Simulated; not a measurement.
# W3S6 at 3 levels of theory: results, times and hardware

W3S6 has 9 atoms, and is taken here with a charge of +1 and with spin multiplicity 2. A run at the PBE0-D4/def2-TZVP level (342 basis functions) took 58 s, on 4 threads of an AMD EPYC 7R43 (Zen 3), building on an earlier run.

Neighbour distances: W–W 2.30 to 3.13 Å, W–S 2.10 to 2.87 Å, S–S 2.09 to 2.16 Å. Single points, computed with an electronic-structure code. Settings: def2-TZVP (342 functions); unrestricted; no search from other starts; core potential; started from an earlier run. Each one ran with 4 threads of an AMD EPYC 7R43 (Zen 3).

| Method | Energy (hartree) | Wall time | Notes |
| --- | --- | --- | --- |
| PBE-D4 | −2589.74953 | 35 s | also forces |
| r²SCAN-D4 | −2590.54509 | 74 s |  |
| PBE0-D4 | −2589.73261 | 58 s |  |

No ratio to PBE-D4 is drawn for r²SCAN-D4 or PBE0-D4, since the runs differ in settings. ⟨S²⟩ of the unrestricted determinant reaches 1.61, against 0.75 for a pure spin state.

The PBE0-D4 run was launched with `dft run in.yaml --threads 4 --pin off --events-out ev --progress --plain --max-ram 6963MiB`.

Each time is the wall time of a single run on a shared host, where other jobs can slow it. The times of the program are those of a development build of December 2026. Results belong to these settings; their convergence is not shown here.
